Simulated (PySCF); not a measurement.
# What PBE and CCSD(T) cost for C4H6O2S

C4H6O2S (SMILES C=CS(=O)(=O)C=C) has 13 atoms, and is taken here as neutral and with spin multiplicity 1. A run at the CCSD(T)/6-31G* level (114 basis functions) took 3.1 min in PySCF, on 1 thread of an Intel Xeon at 2.7 GHz. Every run below took under five minutes.

Neighbour distances: S–O 1.44 Å, C–S 1.80 Å, C–C 1.31 Å, C–H 1.08 Å. Single points, run with PySCF 2.14.0. Hardware for each run: 1 thread of an Intel Xeon at 2.7 GHz.

| Method | Basis | Energy (hartree) | Correlation energy (hartree) | HOMO–LUMO gap (eV) | Dipole (D) | Wall time | Notes |
| --- | --- | --- | --- | --- | --- | --- | --- |
| PBE | 6-31G* (114 functions) | −703.99442 | – | 4.46 | 4.33 | 59 s |  |
| revPBE | 6-31G* (114 functions) | −704.36324 | – | 4.49 | 4.30 | 61 s |  |
| M06-L | 6-31G* (114 functions) | −704.49017 | – | 4.98 | 4.46 | 2.2 min |  |
| r²SCAN | 6-31G* (114 functions) | −704.33561 | – | 4.93 | 4.54 | 1.7 min |  |
| HF | 3-21G (79 functions) | −698.25320 | – | 14.07 | 5.97 | 1.7 s |  |
| B3LYP | 6-31G* (114 functions) | −704.53617 | – | 6.41 | 4.63 | 62 s |  |
| CAM-B3LYP | 6-31G* (114 functions) | −704.38671 | – | 9.44 | 4.76 | 82 s |  |
| PBE0 | 6-31G* (114 functions) | −704.04167 | – | 6.88 | 4.66 | 70 s |  |
| B2PLYP | 6-31G* (114 functions) | −704.06721 | – | – | – | 64 s | 11 frozen orbitals |
| CCSD(T) | 6-31G* (114 functions) | −703.13324 | −1.06820 | – | – | 3.1 min | 11 frozen orbitals |

With matching settings and hardware, PBE0/6-31G* took about 1.2 times as long as PBE/6-31G*, B2PLYP/6-31G* about 1.1 times and CCSD(T)/6-31G* about 3.1 times.

The CCSD(T)/6-31G* run was launched with `OMP_NUM_THREADS=1 python job.py`.

Each time is the wall time of a single run on a shared host, where other jobs can slow it. The results hold for the settings shown, and need not be converged.
